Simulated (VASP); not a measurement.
# Timings for NaYTaP3O12: PBE and r²SCAN

The system is a periodic cell of composition NaYTaP3O12. A run at the r²SCAN level (36 atoms, 3×3×3 k mesh) needed 36 min in VASP, with 1 MPI rank on an Intel Xeon 6975P-C (Granite Rapids).

Cell: 36 atoms, space group R3c, edges of 9.319 Å, angles of 57.6°, 15.04 Å³ per atom. Single points with forces, stress and field gradients, computed with VASP 6.6.1. Settings: plane waves to 520 eV with PAW (Na_pv, O, P, Ta_pv, Y_sv); a 3×3×3 k mesh; no spin polarisation.
- PBE+U (U = 6 eV on Y): 6.8 min with 4 MPI ranks on an Intel Xeon Platinum 8375C (Ice Lake); gap 3.22 eV, pressure 1.8 GPa, largest force 0.899 eV/Å
- r²SCAN: 36 min with 1 MPI rank on an Intel Xeon 6975P-C (Granite Rapids); gap 3.58 eV, pressure −5.0 GPa, largest force 0.559 eV/Å

No ratio is drawn from the two times, since the runs differ in hardware and settings. From PBE+U to r²SCAN the gap goes from 3.22 to 3.58 eV. The forces show that the atoms are well away from equilibrium. The time of r²SCAN includes a first step with PBE, which took 9.7 min. A busy host probably lengthened the run of r²SCAN.

Each step of the r²SCAN run was launched with `mpirun -np 1 vasp_std > vasp.out`.

Each time is the wall time of a single run on a shared host, where other jobs can slow it. Gaps are read on the k mesh, which can miss the band edges. The results hold for the settings shown, and need not be converged.
